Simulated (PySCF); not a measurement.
# What CAM-B3LYP and PBE0 cost for C4H12Ge2

C4H12Ge2 (SMILES [GeH3][CH2][GeH2][CH]1CC1) has 18 atoms, and is taken here as neutral and with spin multiplicity 1. An NMR calculation at the PBE0/pcSseg-1 level (210 basis functions) finished in 65 s in PySCF, on 1 thread of an Arm Neoverse N1. Every run below took under five minutes.

Neighbour distances: Ge–C 1.94 to 1.96 Å, C–C 1.49 to 1.51 Å, Ge–H 1.54 to 1.55 Å, C–H 1.09 to 1.10 Å. NMR calculations, run with PySCF 2.14.0 (with in-house routines). Settings: pcSseg-1 (210 functions); density fitting. Each run used 1 thread of an Arm Neoverse N1.

| Method | Mean C shielding (ppm) | Mean H shielding (ppm) | HOMO–LUMO gap (eV) | Wall time | Notes |
| --- | --- | --- | --- | --- | --- |
| CAM-B3LYP | 184.1 | 29.56 | 11.09 | 87 s |  |
| PBE0 | 186.3 | 29.42 | 8.84 | 65 s | continuum solvent, dimethylsulfoxide |

No ratio is drawn from the two times, since the runs differ in settings.

Times are wall-clock times, each measured once on a shared host, where other jobs can slow it. Results belong to these settings; their convergence is not shown here.
